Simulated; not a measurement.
# How long does HSE06 take for Ga2BSb3?

The system is a crystal of composition Ga2BSb3. A run at the HSE06 level (6 atoms, 6×6×6 k mesh) needed 8.4 min, on 4 threads of an Arm Neoverse V2. Every run below took under ten minutes.

Cell: 6 atoms, space group I-4m2, edges of 9.358 Å, angles of 154.7°, 154.7° and 36.1°, 24.99 Å³ per atom. Single points with forces, stress and bands on a path, run with an electronic-structure code. Settings: no spin polarisation. Hardware for each run: 4 threads of an Arm Neoverse V2.

| Method | Basis | k mesh | Gap (eV) | Pressure (GPa) | Largest force (eV/Å) | Wall time | Notes |
| --- | --- | --- | --- | --- | --- | --- | --- |
| PBE | PAW, 420 eV | 8×8×8 | none | 1.8 | 0.195 | 17 s |  |
| r²SCAN | PAW, 500 eV | 8×8×8 | 0.11 | 0.0 | 0.001 | 26 s | also fields on a grid |
| HSE06 | PAW, 420 eV | 6×6×6 | 0.49 | −0.2 | 0.125 | 8.4 min |  |

No ratio to PBE is drawn for r²SCAN or HSE06, since the runs differ in settings.

Starting cell: 6 atoms, space group I-4m2, edges of 9.460 Å, angles of 154.7°, 154.7° and 36.1°, 25.71 Å³ per atom. Relaxation of cell and atoms, run with an electronic-structure code. Further output: fields on a grid. Settings: plane waves to 500 eV with PAW; an 8×8×8 k mesh; no spin polarisation. r²SCAN took 2.0 min on 4 threads of an Arm Neoverse V2. Result: relaxed volume 24.99 Å³/atom, gap 0.11 eV.

The HSE06 run was launched with `dft run input.yaml --threads 4 --pin off --max-ram 6451MiB --backend cpu --events-out ev --progress --plain --runs-dir out`.

Each time is the wall time of a single run on a shared host, where other jobs can slow it. The times of the program are those of a development build of December 2026. Gaps are read on the k mesh, which can miss the band edges. Results belong to these settings; their convergence is not shown here.
